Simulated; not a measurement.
# How long does PBE0 take for Si16N15O8?

The system is a supercell of composition Si16N15O8 with a charge of +3 per cell. A run at the PBE0 level (39 atoms, 1×1×1 shifted k mesh) took 63 s, on 8 threads of an Arm Neoverse N1, building on an earlier run. Every run below took under five minutes.

Cell: 39 atoms, edges of 7.355, 10.161 and 10.489 Å, angles of 41.7°, 66.8° and 71.5°, 12.28 Å³ per atom. Single points with forces, run with an electronic-structure code. Settings: plane waves to 420 eV with PAW (an earlier set); a 1×1×1 shifted k mesh; no spin polarisation. Hardware for each run: 8 threads of an Arm Neoverse N1.
- PBEsol: 5.5 s; gap 0.29 eV, largest force 0.922 eV/Å
- PBE0 (started from an earlier run): 63 s; gap 1.23 eV, largest force 1.300 eV/Å

No ratio is drawn from the two times, since the runs differ in settings. The gap is 0.94 eV wider with PBE0 than with PBEsol. At one k point in this cell, the results of PBE0 may be off. The forces show that the atoms are well away from equilibrium.

The PBE0 run was launched with `dft run input.yaml --threads 8 --pin off --max-ram 18841MiB --backend cpu --events-out ev --progress --plain --runs-dir out`.

Each time is the wall time of a single run on a host shared with other jobs, which makes it rough. The times of the program are those of a development build of December 2026. Gaps lie between the cell's highest filled and lowest empty level on the k mesh. The 1×1×1 mesh is coarse, and a denser one would cost more. The results hold for the settings shown, and need not be converged.
